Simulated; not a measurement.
# Ga25N24Se at 2 levels of theory: results, times and hardware

The system is a slab of composition Ga25N24Se. A run at the HSE06 level (50 atoms, 1×1×1 k mesh) needed 1.7 min, on one NVIDIA GB300 GPU and 8 threads of an Arm Neoverse V2. Every run below took under five minutes.

Cell: 50 atoms, edges of 15.913, 15.913 and 15.000 Å, angles of 90°, 90° and 120°. Single point with forces, populations and analysis of states, computed with an electronic-structure code. Settings: plane waves to 420 eV with PAW; a 1×1×1 k mesh; spin-polarised. HSE06 took 1.7 min on one NVIDIA GB300 GPU and 8 threads of an Arm Neoverse V2. Result: gap 0.23 eV, largest force 0.105 eV/Å, net moment 1.00 μB.

At one k point in this cell, the results of HSE06 may be off.

Starting cell: 50 atoms, edges of 15.913, 15.913 and 15.000 Å, angles of 90°, 90° and 120°. Its atoms' positions may differ from those above. Relaxation of the atoms, run with an electronic-structure code. Further output: populations. Settings: plane waves to 420 eV with PAW; a 1×1×1 k mesh; spin-polarised. PBEsol took 40 s on one NVIDIA GB300 GPU and 8 threads of an Arm Neoverse V2. Result: gap 0.04 eV, net moment 0.80 μB.

The HSE06 run was launched with `dft run in.yaml --threads 8 --pin off --max-ram 118750MiB --runs-dir r --events-out ev --progress --plain --backend cuda --devices 0,`.

Times are wall-clock times, each measured once on a host shared with other jobs, which makes it rough. Other jobs may have used the GPU too. The times of the program are those of a development build of December 2026. With spin, its times can include a search for a lower state. Gaps lie between the cell's highest filled and lowest empty level on the k mesh. The results hold for the settings shown, and need not be converged.
